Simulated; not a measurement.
# What PBE and PBE0 cost for WB12

WB12 has 13 atoms, and is taken here with a charge of +1 and with spin multiplicity 2. A run at the PBE0-D4/def2-TZVP level (412 basis functions) finished in 58 s, on 4 threads of an Arm Neoverse V2.

Neighbour distances: W–B 1.99 to 2.26 Å, B–B 1.62 to 1.87 Å. Single points, computed with an electronic-structure code. Settings: def2-TZVP (412 functions); unrestricted; no search from other starts; core potential. Each run used 4 threads of an Arm Neoverse V2.

| Method | Energy (hartree) | Wall time | Notes |
| --- | --- | --- | --- |
| PBE-D4 | −364.49051 | 22 s | started from an earlier run |
| r²SCAN-D4 | −364.72532 | 43 s | started from an earlier run |
| PBE0-D4 | −364.45391 | 58 s |  |

No ratio to PBE-D4 is drawn for r²SCAN-D4 or PBE0-D4, because of different settings or a start from an earlier run.

The PBE0-D4 run was launched with `dft run in.yaml --threads 4 --pin off --events-out ev --progress --plain --max-ram 6963MiB`.

Each time is the wall time of a single run on a host shared with other jobs, which makes it rough. The program was a development build of December 2026, and later builds may differ in speed. Results belong to these settings; their convergence is not shown here.
